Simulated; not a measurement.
# The cost of calculations on MgSe

The system is a periodic cell of composition MgSe. A run at the HSE06 level (64 atoms, 1×1×1 k mesh) finished in 1.7 min, on one NVIDIA H100 GPU and 2 threads of an AMD EPYC 7R13 (Zen 3). Every run below took under five minutes.

Cell: 64 atoms, space group P1, edges of 11.874 Å, angles of 90°, 26.16 Å³ per atom. Single points with forces, populations and analysis of states, computed with an electronic-structure code. Settings: plane waves to 420 eV with PAW; a 1×1×1 k mesh; no spin polarisation. Each run used one NVIDIA H100 GPU and 2 threads of an AMD EPYC 7R13 (Zen 3).

| Method | Gap (eV) | Largest force (eV/Å) | Wall time | Notes |
| --- | --- | --- | --- | --- |
| PBE | 2.53 | 1.593 | 10 s | also fields on a grid |
| HSE06 | 3.51 | 1.620 | 1.7 min |  |

No ratio is drawn from the two times, since the runs differ in settings. From PBE to HSE06 the gap goes from 2.53 to 3.51 eV. The forces show that the atoms are well away from equilibrium.

The HSE06 run was launched with `dft run in.yaml --threads 2 --pin off --max-ram 20900MiB --runs-dir r --events-out ev --progress --plain --backend cuda --devices 0, --max-vram 18GiB`.

Times are wall-clock times, each measured once on a host shared with other jobs, which makes it rough. Other jobs may have used the GPU too. The times of the program are those of a development build of December 2026. Gaps are read on the k mesh, which can miss the band edges. The results hold for the settings shown, and need not be converged.
